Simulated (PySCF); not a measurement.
# C6H14N: results and run times by method

C6H14N (SMILES C[N+]1(C)CCCC1) has 21 atoms, and is taken here with a charge of +1 and with spin multiplicity 1. An NMR calculation at the PBE0/pcSseg-0 level (91 basis functions) needed 11 s in PySCF, on 1 thread of an Arm Neoverse V2. Every run below took under a minute.

Neighbour distances: C–N 1.47 to 1.50 Å, C–C 1.52 Å, C–H 1.09 Å. NMR calculations, computed with PySCF 2.14.0 (with in-house routines). Settings: density fitting. Each one ran with 1 thread of an Arm Neoverse V2.

| Method | Basis | Mean C shielding (ppm) | Mean H shielding (ppm) | HOMO–LUMO gap (eV) | Wall time | Notes |
| --- | --- | --- | --- | --- | --- | --- |
| PW91 | MINI (49 functions) | 164.2 | 27.36 | 10.80 | 5.8 s | continuum solvent, acetone; also field gradients |
| revPBE | 6-311G** (210 functions) | 134.1 | 28.99 | 8.55 | 23 s | continuum solvent, chloroform |
| PBE0 | pcSseg-0 (91 functions) | 141.1 | 30.05 | 11.35 | 11 s | continuum solvent, chloroform |

No ratio to PW91/MINI is drawn for PBE0/pcSseg-0, since the runs differ in settings.

Each time is the wall time of a single run on a shared host, where other jobs can slow it. The results hold for the settings shown, and need not be converged.
